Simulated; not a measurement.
# How long does RPA@PBE take for In7Sb8?

In7Sb8 has 15 atoms, and is taken here as neutral and with spin multiplicity 2. A run at the RPA@PBE/def2-SVP level (390 basis functions) needed 17 s, on one NVIDIA H100 GPU and 2 threads of an AMD EPYC 7R13 (Zen 3), building on an earlier run. Every run below took under a minute.

Neighbour distances: Sb–Sb 2.86 to 2.99 Å, In–Sb 2.96 to 3.49 Å, In–In 3.37 Å. Single points, run with an electronic-structure code. Settings: unrestricted; no search from other starts; core potential; started from an earlier run. Hardware for each run: one NVIDIA H100 GPU and 2 threads of an AMD EPYC 7R13 (Zen 3).

| Method | Basis | Energy (hartree) | Correlation energy (hartree) | Wall time | Notes |
| --- | --- | --- | --- | --- | --- |
| PBE-D4 | def2-SVP (390 functions) | −3253.67848 | – | 9.0 s |  |
| r²SCAN-D4 | def2-TZVP (750 functions) | −3254.92221 | – | 14 s | density fitting |
| PBE0-D4 | def2-SVP (390 functions) | −3253.69827 | – | 15 s |  |
| MP2 | def2-SVP (390 functions) | −3240.55595 | −1.64157 | 25 s | 60 frozen orbitals |
| RPA@PBE | def2-SVP (390 functions) | −3241.18271 | −2.49187 | 17 s | 60 frozen orbitals |

No ratio to PBE-D4/def2-SVP is drawn for the higher levels, because of different settings or a start from an earlier run. ⟨S²⟩ of the unrestricted determinant reaches 0.93, against 0.75 for a pure spin state.

The RPA@PBE/def2-SVP run was launched with `dft run in.yaml --threads 2 --pin off --events-out ev --progress --plain --max-ram 20480MiB --backend cuda --devices 0, --max-vram 18GiB`.

Each time is the wall time of a single run on a host shared with other jobs, which makes it rough. Other jobs may have used the GPU too. The times of the program are those of a development build of December 2026. The results hold for the settings shown, and need not be converged.
